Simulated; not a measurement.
Ba3Ag2In2Se2O5 at 3 levels of theory: results, times and hardware

The system is a crystal of composition Ba3Ag2In2Se2O5. A relaxation of cell and atoms at the r²SCAN level (14 atoms, 12×12×12 k mesh) needed 15 min, on 4 threads of an Intel Xeon Platinum 8259CL (Cascade Lake).

Starting cell: 14 atoms, space group I4/mmm, edges of 14.931 Å, angles of 163.4°, 163.4° and 23.6°, 19.42 Å³ per atom. Relaxations of cell and atoms, computed with an electronic-structure code. Settings: a 12×12×12 k mesh; no spin polarisation.

Method      Basis        Relaxed volume (Å³/atom)  Gap (eV)  Wall time  Hardware
PBE-D3(BJ)  PAW, 420 eV  18.72                     0.16      15 min     4 threads, Arm Neoverse V1
PBEsol      PAW, 420 eV  18.36                     none      15 min     4 threads, Arm Neoverse V1
r²SCAN      PAW, 500 eV  18.95                     0.64      15 min     4 threads, Intel Xeon Platinum 8259CL (Cascade Lake)

No ratio to PBE-D3(BJ) is drawn for r²SCAN, since the runs differ in hardware and settings.

The r²SCAN run was launched with:
    dft run input.yaml --threads 4 --pin off --max-ram 10240MiB --backend cpu --events-out ev --progress --plain --runs-dir out

Times are wall-clock times, each measured once on a shared host, where other jobs can slow it. The program was a development build of December 2026, and later builds may differ in speed. Gaps are read on the k mesh, which can miss the band edges. Results belong to these settings; their convergence is not shown here.
